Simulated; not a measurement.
# The cost of calculations on C5H5F3

C5H5F3 (SMILES FC1CC=CC1(F)F) has 13 atoms, and is taken here as neutral and with spin multiplicity 1. A run at the CCSD(T)/def2-SVP level (137 basis functions) finished in 39 s, on 4 threads of an Arm Neoverse V1. Every run below took under a minute.

Neighbour distances: C–F 1.35 to 1.37 Å, C–C 1.33 to 1.54 Å, C–H 1.08 to 1.09 Å. Single points, run with an electronic-structure code. Hardware for each run: 4 threads of an Arm Neoverse V1.

| Method | Basis | Energy (hartree) | Correlation energy (hartree) | HOMO–LUMO gap (eV) | Dipole (D) | Wall time | Notes |
| --- | --- | --- | --- | --- | --- | --- | --- |
| LDA | def2-TZVPP (318 functions) | −489.58262 | – | 5.34 | – | 2.5 s |  |
| revPBE-D4 | def2-TZVPP (318 functions) | −493.12956 | – | 5.45 | – | 3.9 s |  |
| B97M-V | def2-TZVPP (318 functions) | −493.15582 | – | 5.96 | – | 18 s |  |
| r²SCAN-D4 | def2-TZVPP (318 functions) | −493.02207 | – | 5.86 | 3.03 | 10 s | also forces |
| BHLYP-D4 | def2-TZVPP (318 functions) | −493.03788 | – | 9.84 | – | 6.5 s |  |
| HSE06-D4 | def2-TZVPP (318 functions) | −492.72603 | – | 6.87 | – | 6.5 s |  |
| PBE0-D4 | def2-TZVPP (318 functions) | −492.74959 | – | 7.66 | – | 6.5 s |  |
| PBE-QIDH | def2-TZVPP (318 functions) | −492.67364 | – | – | – | 14 s | 8 frozen orbitals |
| MP2 | def2-TZVPP (318 functions) | −492.29140 | −1.53926 | – | – | 9.0 s | 8 frozen orbitals |
| RPA@PBE | def2-TZVPP (318 functions) | −493.04800 | −2.38586 | – | – | 14 s | 8 frozen orbitals |
| CCSD(T) | def2-SVP (137 functions) | −491.44907 | −1.28702 | – | – | 39 s | 8 frozen orbitals |

On like hardware and at like settings, PBE-QIDH/def2-TZVPP took about 5.5 times as long as LDA/def2-TZVPP, MP2/def2-TZVPP about 3.7 times and RPA@PBE/def2-TZVPP about 5.5 times. No ratio to LDA/def2-TZVPP is drawn for r²SCAN-D4/def2-TZVPP or CCSD(T)/def2-SVP, since the runs differ in settings.

The CCSD(T)/def2-SVP run was launched with `dft run in.yaml --threads 4 --pin off --events-out ev --progress --plain --max-ram 11315MiB`.

Times are wall-clock times, each measured once on a host shared with other jobs, which makes it rough. The program was a development build of December 2026, and later builds may differ in speed. Unless noted, its times include a search for a lower state from other starts. The results hold for the settings shown, and need not be converged.
